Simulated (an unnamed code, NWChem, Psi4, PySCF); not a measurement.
SiH4S: results and run times by method

SiH4S (SMILES [SiH3]S) has 6 atoms, and is taken here as neutral and with spin multiplicity 1. A run at the CCSD(T)/def2-TZVPP level (140 basis functions) took 1.6 s in the unnamed code, on 4 threads of an Intel Xeon 6975P-C (Granite Rapids).

Neighbour distances: Si–S 2.14 Å, S–H 1.34 Å, Si–H 1.48 Å. The geometry need not be a minimum. Single points, computed with the unnamed code.

Method     Basis                       Energy (hartree)  Correlation energy (hartree)  HOMO–LUMO gap (eV)  Wall time  Hardware                                                Notes
LDA        def2-TZVPP (140 functions)  −687.55165        –                             –                   0.25 s     4 threads, Intel Xeon 6975P-C (Granite Rapids)
PBE-D4     def2-TZVPP (140 functions)  −689.79963        –                             –                   0.35 s     4 threads, Intel Xeon 6975P-C (Granite Rapids)
B97M-V     def2-TZVPP (140 functions)  −689.95238        –                             –                   1.1 s      4 threads, Intel Xeon 6975P-C (Granite Rapids)
r²SCAN-D4  def2-TZVPP (140 functions)  −690.07194        –                             –                   0.65 s     4 threads, Intel Xeon 6975P-C (Granite Rapids)
HF         def2-TZVP (98 functions)    −688.83734        –                             –                   1.2 s      1 thread, Intel Xeon at 2.5 GHz (Skylake/Cascade Lake)
B3LYP-D4   def2-TZVPP (140 functions)  −690.17891        –                             –                   0.60 s     4 threads, Intel Xeon 6975P-C (Granite Rapids)
PBE0-D4    def2-TZVPP (140 functions)  −689.86552        –                             7.61                0.65 s     4 threads, Intel Xeon 6975P-C (Granite Rapids)
ωB97M-V    def2-TZVPP (140 functions)  −690.07088        –                             –                   1.4 s      4 threads, Intel Xeon 6975P-C (Granite Rapids)
PBE-QIDH   def2-TZVPP (140 functions)  −689.69311        –                             –                   0.75 s     4 threads, Intel Xeon 6975P-C (Granite Rapids)          10 frozen orbitals
MP2        def2-QZVPP (260 functions)  −689.19666        −0.33756                      –                   1.8 s      4 threads, Intel Xeon 6975P-C (Granite Rapids)          10 frozen orbitals
RPA@PBE    def2-TZVPP (140 functions)  −689.39431        −0.58651                      –                   0.60 s     4 threads, Intel Xeon 6975P-C (Granite Rapids)          10 frozen orbitals
CCSD(T)    def2-TZVPP (140 functions)  −689.20524        −0.36677                      –                   1.6 s      4 threads, Intel Xeon 6975P-C (Granite Rapids)          10 frozen orbitals
CCSDT      STO-3G (22 functions)       −681.20555        −0.09484                      –                   0.20 s     1 thread, Arm Neoverse V2                               10 frozen orbitals
CCSDT(Q)   STO-3G (22 functions)       −681.20557        −0.09486                      –                   0.22 s     1 thread, Arm Neoverse V2                               10 frozen orbitals
CCSDTQ     STO-3G (22 functions)       −681.20558        −0.09487                      –                   2.5 s      1 thread, Arm Neoverse V2                               10 frozen orbitals
full CI    STO-3G (22 functions)       −681.20558        –                             –                   1.9 s      1 thread, Arm Neoverse V2                               10 frozen orbitals

On like hardware and at like settings, ωB97M-V/def2-TZVPP took about 1.3 times as long as B97M-V/def2-TZVPP, and CCSD(T)/def2-TZVPP about 1.5 times. No ratio to B97M-V/def2-TZVPP is drawn for the other higher levels, because of different hardware or settings or a very short run.

The geometry is the same as above. Single points, computed with Psi4 1.11.

Method   Basis                       Energy (hartree)  Correlation energy (hartree)  HOMO–LUMO gap (eV)  Dipole (D)  Hardware                                              Notes
SCAN-D4  cc-pCVTZ (174 functions)    −690.18475        –                             6.23                1.01        1 thread, Intel Xeon Platinum 8581C (Emerald Rapids)  density fitting
PBE0     def2-SVP (56 functions)     −689.61814        –                             7.91                1.21        1 thread, Intel Xeon at 2.6 GHz (Ice Lake)            also forces
PBE0-2   DZ (44 functions)           −689.30956        –                             –                   –           1 thread, Intel Xeon 6975P-C (Granite Rapids)         10 frozen orbitals; density fitting; density fitting for correlation; Cartesian functions
MP2      def2-TZVP (98 functions)    −689.13275        −0.29540                      –                   –           1 thread, Intel Xeon at 2.6 GHz (Ice Lake)            10 frozen orbitals
MP3      aug-cc-pVDZ (90 functions)  −689.10714        −0.29224                      –                   –           1 thread, Intel Xeon Platinum 8175M (Skylake)         10 frozen orbitals

No ratio to SCAN-D4/cc-pCVTZ is drawn for the higher levels, since the runs differ in hardware and settings.

The geometry is the same as above. Single points, computed with NWChem 7.3.0.

Method       Basis                     Energy (hartree)  Correlation energy (hartree)  Dipole (D)  Hardware                                               Notes
PBE-D3(0)    def2-SVP (56 functions)   −689.54977        –                             –           1 thread, AMD EPYC 9R14 (Zen 4)
HF           6-311+G** (84 functions)  −688.82464        –                             –           1 thread, Intel Xeon 6975P-C (Granite Rapids)
B3LYP-D3(0)  6-311+G** (84 functions)  −690.16548        –                             1.35        1 thread, Intel Xeon 6975P-C (Granite Rapids)
MP2          STO-3G (22 functions)     −681.17547        −0.06476                      –           1 thread, Intel Xeon Platinum 8375C (Ice Lake)         10 frozen orbitals
CCSD(T)      def2-SVP (56 functions)   −688.87891        −0.28512                      –           1 thread, Intel Xeon Platinum 8488C (Sapphire Rapids)  10 frozen orbitals

No ratio to PBE-D3(0)/def2-SVP is drawn for B3LYP-D3(0)/6-311+G**, MP2/STO-3G or CCSD(T)/def2-SVP, since the runs differ in hardware and settings.

The geometry is the same as above. Single points, computed with PySCF 2.14.0. Settings: STO-3G (22 functions).

Method   Energy (hartree)  Correlation energy (hartree)  HOMO–LUMO gap (eV)  Dipole (D)  Hardware                         Notes
PBE      −681.95900        –                             6.93                0.99        1 thread, Arm Neoverse V2
r²SCAN   −682.27781        –                             7.61                1.04        1 thread, Arm Neoverse V2
HF       −681.11071        –                             17.96               1.19        1 thread, Intel Xeon at 2.7 GHz  also forces
PBE0     −682.06676        –                             9.65                1.10        1 thread, Arm Neoverse V2
B2PLYP   −681.99829        –                             –                   –           1 thread, Arm Neoverse V2        10 frozen orbitals
MP2      −681.17547        −0.06476                      –                   –           1 thread, Arm Neoverse V2        10 frozen orbitals
CISD     −681.20014        −0.08942                      –                   –           1 thread, Arm Neoverse V2        10 frozen orbitals
CCSD(T)  −681.20530        −0.09458                      –                   –           1 thread, Arm Neoverse V2        10 frozen orbitals
CCSDTQ   −681.20558        −0.09487                      –                   –           1 thread, Arm Neoverse V2        10 frozen orbitals

CCSDTQ lies 0.28 millihartree below CCSD(T).

The CCSD(T)/def2-TZVPP run was launched with:
    dft run in.yaml --threads 4 --pin off --events-out ev --progress --plain --max-ram 9574MiB

Each time is the wall time of a single run on a shared host, where other jobs can slow it. The times of the unnamed code are those of a development build of December 2026. Unless noted, its times include a search for a lower state from other starts. The results hold for the settings shown, and need not be converged.
